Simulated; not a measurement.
# C51H23F3OS12 at 2 levels of theory: results, times and hardware

C51H23F3OS12 (SMILES COc1ccc(-c2cc3sc(-c4cc5sc(-c6cc7sc(-c8cc9sc(-c%10cc%11sc(-c%12cc%13sc(-c%14ccc(C(F)=C(F)F)cc%14)cc%13s%12)cc%11s%10)cc9s8)cc7s6)cc5s4)cc3s2)cc1) has 90 atoms, and is taken here as neutral and with spin multiplicity 3, which need not be its ground state. A run at the PBE0-D4/def2-SVP level (1101 basis functions) finished in 43 s, on one NVIDIA H100 GPU and 11 threads of an AMD EPYC 7R13 (Zen 3).

Neighbour distances include: C–S 1.74 to 1.77 Å, C–F 1.32 to 1.36 Å, C–O 1.36 to 1.42 Å, C–C 1.36 to 1.46 Å. Single points, computed with an electronic-structure code. Settings: def2-SVP (1101 functions); unrestricted; no search from other starts; density fitting. Each run used one NVIDIA H100 GPU and 11 threads of an AMD EPYC 7R13 (Zen 3).

| Method | Energy (hartree) | Wall time | Notes |
| --- | --- | --- | --- |
| PBE-D4 | −7102.51128 | 16 s | started from an earlier run |
| PBE0-D4 | −7102.94969 | 43 s |  |

No ratio is drawn from the two times, since the runs differ in settings.

The PBE0-D4 run was launched with `dft run in.yaml --threads 11 --pin off --events-out ev --progress --plain --max-ram 174080MiB --backend cuda --devices 0, --max-vram 75GiB`.

Times are wall-clock times, each measured once on a host shared with other jobs, which makes it rough. The times of the program are those of a development build of December 2026. The results hold for the settings shown, and need not be converged.
